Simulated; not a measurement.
# OsN: results and run times by method

The system is a crystal of composition OsN. A run at the r²SCAN level (2 atoms, 12×12×12 k mesh) needed 13 s, on 2 threads of an Arm Neoverse V1. Every run below took under a minute.

Cell: 2 atoms, space group F-43m, edges of 3.245 Å, angles of 60°, 12.08 Å³ per atom. Single points with forces and stress, run with an electronic-structure code. Settings: a 12×12×12 k mesh. Each one ran with 2 threads of an Arm Neoverse V1.

| Method | Basis | Gap (eV) | Pressure (GPa) | Wall time | Notes |
| --- | --- | --- | --- | --- | --- |
| PBE | PAW, 420 eV | none | 0.0 | 1.5 s | no spin polarisation |
| r²SCAN | PAW, 500 eV | none | −4.4 | 13 s | spin-polarised; also populations and fields on a grid |

No ratio is drawn from the two times, since the runs differ in settings.

The r²SCAN run was launched with `dft run input.yaml --threads 2 --pin off --max-ram 2662MiB --backend cpu --events-out ev --progress --plain --runs-dir out`.

Each time is the wall time of a single run on a shared host, where other jobs can slow it. The program was a development build of December 2026, and later builds may differ in speed. With spin, its times can include a search for a lower state. Some runs may not have reached the lowest state. Results belong to these settings; their convergence is not shown here.
